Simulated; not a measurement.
# C4H9LiN2 at 2 levels of theory: results, times and hardware

C4H9LiN2 has 16 atoms, and is taken here as neutral and with spin multiplicity 1. A run at the r²SCAN-D4/def2-SVP level (138 basis functions) took 3.3 s, on 2 threads of an Arm Neoverse V2. Every run below took under ten seconds.

Neighbour distances include: C–N 1.25 to 1.44 Å, C–C 1.28 to 1.50 Å, Li–C 1.94 to 2.13 Å, N–H 1.01 to 1.02 Å. No bond of normal length joins C4H6LiN and NH3, which come within 2.34 Å. Single points, run with an electronic-structure code. Hardware for each run: 2 threads of an Arm Neoverse V2.
- r²SCAN-D4 (def2-SVP, 138 functions; no search from other starts): 3.3 s; energy −274.43383 hartree, HOMO–LUMO gap 3.33 eV
- HF (STO-3G, 44 functions): 0.26 s; energy −269.54085 hartree

No ratio is drawn from the two times, since the runs differ in settings.

The r²SCAN-D4/def2-SVP run was launched with `dft run input.yaml --threads 2 --pin off --max-ram 6090MiB --events-out events.jsonl --progress --plain --runs-dir runs`.

Each time is the wall time of a single run on a host shared with other jobs, which makes it rough. The program was a development build of December 2026, and later builds may differ in speed. Unless noted, its times include a search for a lower state from other starts. The results hold for the settings shown, and need not be converged.
